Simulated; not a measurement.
# The cost of calculations on Si2NH5F3

Si2NH5F3 (SMILES F[SiH2][NH2+][SiH](F)F) has 11 atoms, and is taken here with a charge of +1 and with spin multiplicity 1. A run at the CCSD(T)/def2-SVP level (117 basis functions) needed 19 s, on 2 threads of an Arm Neoverse V1.

Neighbour distances: Si–F 1.59 to 1.60 Å, Si–N 1.86 to 1.91 Å, Si–H 1.46 to 1.47 Å, N–H 1.03 Å. Single points, computed with an electronic-structure code. Each one ran with 2 threads of an Arm Neoverse V1.

| Method | Basis | Energy (hartree) | Correlation energy (hartree) | HOMO–LUMO gap (eV) | Wall time | Notes |
| --- | --- | --- | --- | --- | --- | --- |
| PBE0 | def2-SVPD (177 functions) | −935.20069 | – | 9.96 | 7.8 s | also forces |
| MP2 | def2-TZVPP (278 functions) | −934.93216 | −1.19203 | – | 8.7 s | 14 frozen orbitals |
| CCSD(T) | def2-SVP (117 functions) | −934.02927 | −0.97027 | – | 19 s | 14 frozen orbitals |

No ratio to PBE0/def2-SVPD is drawn for MP2/def2-TZVPP or CCSD(T)/def2-SVP, since the runs differ in settings.

Another geometry was used too. Neighbour distances: Si–F 1.58 to 1.59 Å, Si–N 1.85 to 1.89 Å, Si–H 1.43 to 1.45 Å, N–H 1.02 Å. Single point, run with an electronic-structure code. Settings: def2-SVP (117 functions); no search from other starts. r²SCAN-D4 took 2.4 s on 2 threads of an Arm Neoverse V1. Result: energy −935.55299 hartree.

The CCSD(T)/def2-SVP run was launched with `dft run input.yaml --threads 2 --pin off --max-ram 4350MiB --events-out events.jsonl --progress --plain --runs-dir runs`.

Each time is the wall time of a single run on a shared host, where other jobs can slow it. The times of the program are those of a development build of December 2026. Unless noted, its times include a search for a lower state from other starts. Results belong to these settings; their convergence is not shown here.
